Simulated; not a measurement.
What PBE and CCSD(T) cost for Ge3S4

Ge3S4 has 7 atoms, and is taken here as neutral and with spin multiplicity 1. A run at the CCSD(T)/def2-SVP level (168 basis functions) finished in 18 s, on 4 threads of an AMD EPYC 9R45 (Zen 5), building on an earlier run. Every run below took under a minute.

Neighbour distances: Ge–Ge 3.00 Å, Ge–S 2.13 to 2.62 Å. Single points, run with an electronic-structure code. Settings: no search from other starts; started from an earlier run. Each run used 4 threads of an AMD EPYC 9R45 (Zen 5).

Method      Basis                      Energy (hartree)  Correlation energy (hartree)  HOMO–LUMO gap (eV)  Dipole (D)  Wall time  Notes
PBE-D4      def2-TZVP (292 functions)  −7822.46154       –                             1.86                1.58        2.5 s      also forces
r²SCAN-D4   def2-TZVP (292 functions)  −7823.91171       –                             2.08                –           4.3 s
PBE0-D4     def2-TZVP (292 functions)  −7822.72069       –                             3.45                –           5.5 s
r²SCAN0-D4  def2-TZVP (292 functions)  −7823.82446       –                             3.59                –           7.5 s
ωB97X-V     def2-TZVP (292 functions)  −7823.19364       –                             7.34                –           9.5 s
CCSD(T)     def2-SVP (168 functions)   −7816.31248       −1.22396                      –                   –           18 s       47 frozen orbitals

No ratio to PBE-D4/def2-TZVP is drawn for the higher levels, since the runs differ in settings.

The CCSD(T)/def2-SVP run was launched with:
    dft run in.yaml --threads 4 --pin off --events-out ev --progress --plain --max-ram 4787MiB

Each time is the wall time of a single run on a host shared with other jobs, which makes it rough. The program was a development build of December 2026, and later builds may differ in speed. Results belong to these settings; their convergence is not shown here.
